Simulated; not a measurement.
How long does CCSD(T) take for CH7AlOS?

CH7AlOS has 11 atoms, and is taken here as neutral and with spin multiplicity 1. A run at the CCSD(T)/6-31G* level (82 basis functions) finished in 10 s, on 1 thread of an Intel Xeon at 2.5 GHz (Skylake/Cascade Lake).

Neighbour distances include: Al–S 2.21 Å, Al–O 1.90 Å, C–O 1.42 Å, S–H 1.33 Å. Single points, run with an electronic-structure code. Settings: 6-31G* (82 functions). Hardware for each run: 1 thread of an Intel Xeon at 2.5 GHz (Skylake/Cascade Lake).

Method           Energy (hartree)  Correlation energy (hartree)  Wall time  Notes
PBE-D3(BJ)       −757.68992        –                             5.1 s
RPBE             −758.07694        –                             6.0 s
B97M-V           −757.97135        –                             18 s
HF               −756.24824        –                             2.7 s
B3LYP-D4         −758.20340        –                             7.2 s
LC-ωPBE          −757.88732        –                             6.3 s
PBE0-D3(BJ)-ATM  −757.76523        –                             7.5 s
B2PLYP           −757.74473        –                             9.3 s      12 frozen orbitals
MP2              −756.73339        −0.48515                      4.2 s      12 frozen orbitals
RPA@PBE          −757.02980        −0.81580                      8.4 s      12 frozen orbitals
CCSD(T)          −756.79595        −0.54771                      10 s       12 frozen orbitals

On like hardware and at like settings, PBE0-D3(BJ)-ATM took about 1.5 times as long as PBE-D3(BJ), B2PLYP about 1.8 times and RPA@PBE about 1.6 times. No ratio to PBE-D3(BJ) is drawn for B97M-V, MP2 or CCSD(T), because of different settings or possibly different loads on the hosts. MP2 gives 89 % of the correlation energy of CCSD(T).

The CCSD(T) run was launched with:
    dft run run.yaml --threads 1 --pin off --max-ram 2610MiB --events-out events.jsonl --progress --plain --runs-dir runs

Each time is the wall time of a single run on a shared host, where other jobs can slow it. The times of the program are those of a development build of December 2026. Unless noted, its times include a search for a lower state from other starts. The results hold for the settings shown, and need not be converged.
